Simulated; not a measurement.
# Ga2P2H: results and run times by method

Ga2P2H has 5 atoms, and is taken here with a charge of −1 and with spin multiplicity 3, which need not be its ground state. A run at the r²SCAN-D4/def2-SVPD level (132 basis functions) took 3.6 s, on 2 threads of an Intel Xeon 6975P-C (Granite Rapids).

Neighbour distances: Ga–P 2.41 to 2.47 Å, P–P 2.18 Å. No bond of normal length joins Ga2P2 and H, which come within 1.97 Å. Single points, run with an electronic-structure code. Settings: unrestricted. Each run used 2 threads of an Intel Xeon 6975P-C (Granite Rapids).
- r²SCAN-D4 (def2-SVPD, 132 functions; no search from other starts): 3.6 s; energy −4532.30814 hartree
- HF (STO-3G, 55 functions): 19 s; energy −4476.28978 hartree

No ratio is drawn from the two times, since the runs differ in settings. The highest filled level lies above zero in at least one run, where the extra charge is then held only by the finite basis. ⟨S²⟩ of the unrestricted determinant reaches 4.00, against 2.00 for a pure spin state.

The r²SCAN-D4/def2-SVPD run was launched with `dft run input.yaml --threads 2 --pin off --max-ram 4350MiB --events-out events.jsonl --progress --plain --runs-dir runs`.

Times are wall-clock times, each measured once on a host shared with other jobs, which makes it rough. The times of the program are those of a development build of December 2026. Unless noted, its times include a search for a lower state from other starts. Results belong to these settings; their convergence is not shown here.
